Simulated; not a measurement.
# How long does r²SCAN take for C2H5BF?

C2H5BF (SMILES F[BH-]1CC1) has 9 atoms, and is taken here with a charge of −1 and with spin multiplicity 1. A run at the r²SCAN-D4/def2-SVPD level (123 basis functions) took 1.4 s, on 2 threads of an Arm Neoverse V2.

Neighbour distances include: B–F 1.45 Å, C–C 1.53 Å, B–C 1.59 Å, C–H 1.09 Å. Single points, run with an electronic-structure code. Hardware for each run: 2 threads of an Arm Neoverse V2.
- r²SCAN-D4 (def2-SVPD, 123 functions; no search from other starts): 1.4 s; energy −203.71184 hartree
- HF (STO-3G, 25 functions): 0.08 s; energy −200.02318 hartree

No ratio is drawn from the two times, since the runs differ in settings.

The r²SCAN-D4/def2-SVPD run was launched with `dft run input.yaml --threads 2 --pin off --max-ram 4350MiB --events-out events.jsonl --progress --plain --runs-dir runs`.

Times are wall-clock times, each measured once on a host shared with other jobs, which makes it rough. The program was a development build of December 2026, and later builds may differ in speed. Unless noted, its times include a search for a lower state from other starts. The results hold for the settings shown, and need not be converged.
